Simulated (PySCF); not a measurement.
# C16H14N2O at 3 levels of theory: results, times and hardware

C16H14N2O (SMILES Cn1c(Cc2ccccc2)nc(=O)c2ccccc21) has 33 atoms, and is taken here as neutral and with spin multiplicity 1. An NMR calculation at the B3LYP/pcSseg-1 level (393 basis functions) took 11 min in PySCF, on 1 thread of an Intel Xeon Platinum 8259CL (Cascade Lake).

Neighbour distances: C–O 1.21 Å, C–N 1.28 to 1.45 Å, C–C 1.38 to 1.51 Å, C–H 1.08 to 1.09 Å. NMR calculations, run with PySCF 2.14.0 (with in-house routines). Settings: pcSseg-1 (393 functions); density fitting. Each one ran with 1 thread of an Intel Xeon Platinum 8259CL (Cascade Lake).

| Method | Mean C shielding (ppm) | Mean H shielding (ppm) | HOMO–LUMO gap (eV) | Wall time |
| --- | --- | --- | --- | --- |
| PBE | 57.9 | 25.39 | 3.06 | 14 min |
| B3LYP | 54.5 | 25.61 | 4.96 | 11 min |
| PBE0 | 60.2 | 25.40 | 5.33 | 10 min |

No ratio to PBE is drawn for B3LYP or PBE0, because of possibly different loads on the hosts. A busy host probably lengthened the runs of PBE, B3LYP and PBE0.

Each time is the wall time of a single run on a shared host, where other jobs can slow it. The results hold for the settings shown, and need not be converged.
